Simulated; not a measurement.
# How long does r²SCAN take for CH5BeNaSn?

CH5BeNaSn (SMILES [CH3][BeH-][SnH+][Na]) has 9 atoms, and is taken here as neutral and with spin multiplicity 1. A run at the r²SCAN-D4/def2-SVP level (89 basis functions) needed 0.88 s, on 2 threads of an Intel Xeon 6975P-C (Granite Rapids). Every run below took under ten seconds.

Neighbour distances include: Na–Sn 2.95 Å, Be–Sn 2.41 Å, Be–C 1.76 Å, Sn–H 1.82 Å. Single points, run with an electronic-structure code. Each run used 2 threads of an Intel Xeon 6975P-C (Granite Rapids).
- r²SCAN-D4 (def2-SVP, 89 functions; no search from other starts; core potential): 0.88 s; energy −432.32629 hartree
- HF (STO-3G, 51 functions): 0.26 s; energy −6177.84490 hartree

No cost ratio is given, since the runs differ in settings.

The r²SCAN-D4/def2-SVP run was launched with `dft run input.yaml --threads 2 --pin off --max-ram 4350MiB --events-out events.jsonl --progress --plain --runs-dir runs`.

Each time is the wall time of a single run on a shared host, where other jobs can slow it. The program was a development build of December 2026, and later builds may differ in speed. Unless noted, its times include a search for a lower state from other starts. Results belong to these settings; their convergence is not shown here.
